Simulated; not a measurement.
# Zr7AsO15 at 3 levels of theory: results, times and hardware

The system is a supercell of composition Zr7AsO15 with a charge of +1 per cell. A run at the HSE06 level (23 atoms, 1×1×1 shifted k mesh) took 13 s, on 8 threads of an Arm Neoverse V1, building on an earlier run.

Cell: 23 atoms, edges of 7.358 Å, angles of 121°, 121° and 88.2°, 12.05 Å³ per atom. Single points with forces, run with an electronic-structure code. Settings: a 1×1×1 shifted k mesh; no spin polarisation. Each one ran with 8 threads of an Arm Neoverse V1.
- PBE (plane waves to 550 eV with PAW (an earlier set)): 2.6 s; gap 3.45 eV, largest force 0.015 eV/Å
- r²SCAN (plane waves to 500 eV with PAW (an earlier set)): 3.4 s; gap 3.85 eV, largest force 0.503 eV/Å
- HSE06 (plane waves to 420 eV with PAW (an earlier set); started from an earlier run; also populations and analysis of states): 13 s; gap 4.75 eV, largest force 0.760 eV/Å

No ratio to PBE is drawn for r²SCAN or HSE06, since the runs differ in settings.

The HSE06 run was launched with `dft run input.yaml --threads 8 --pin off --max-ram 18841MiB --backend cpu --events-out ev --progress --plain --runs-dir out`.

Times are wall-clock times, each measured once on a shared host, where other jobs can slow it. The times of the program are those of a development build of December 2026. Gaps lie between the cell's highest filled and lowest empty level on the k mesh. The 1×1×1 mesh is coarse, and a denser one would cost more. The results hold for the settings shown, and need not be converged.
